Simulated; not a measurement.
Timings for C2H5BBe: r²SCAN and PBE0

C2H5BBe has 9 atoms, and is taken here as neutral and with spin multiplicity 3, which need not be its ground state. A run at the PBE0/def2-TZVPD level (178 basis functions) needed 9.0 s, on 1 thread of an Arm Neoverse V2. Every run below took under ten seconds.

Neighbour distances: B–C 1.38 to 1.53 Å, Be–C 1.64 Å, C–H 1.09 to 1.11 Å, Be–H 1.33 Å. Single point, run with an electronic-structure code. Settings: def2-TZVPD (178 functions); unrestricted. PBE0 took 9.0 s on 1 thread of an Arm Neoverse V2. Result: energy −118.52126 hartree.

Another geometry was used too. Neighbour distances: B–C 1.37 to 1.55 Å, Be–C 1.68 Å, C–H 1.07 to 1.09 Å, Be–H 1.28 Å. Single point, computed with an electronic-structure code. Settings: def2-SVP (76 functions); unrestricted; no search from other starts. r²SCAN-D4 took 3.3 s on 1 thread of an Arm Neoverse V2. Result: energy −118.48132 hartree.

The PBE0/def2-TZVPD run was launched with:
    dft run input.yaml --threads 1 --pin off --max-ram 2610MiB --events-out events.jsonl --progress --plain --runs-dir runs

Times are wall-clock times, each measured once on a host shared with other jobs, which makes it rough. The times of the program are those of a development build of December 2026. Unless noted, its times include a search for a lower state from other starts. The results hold for the settings shown, and need not be converged.
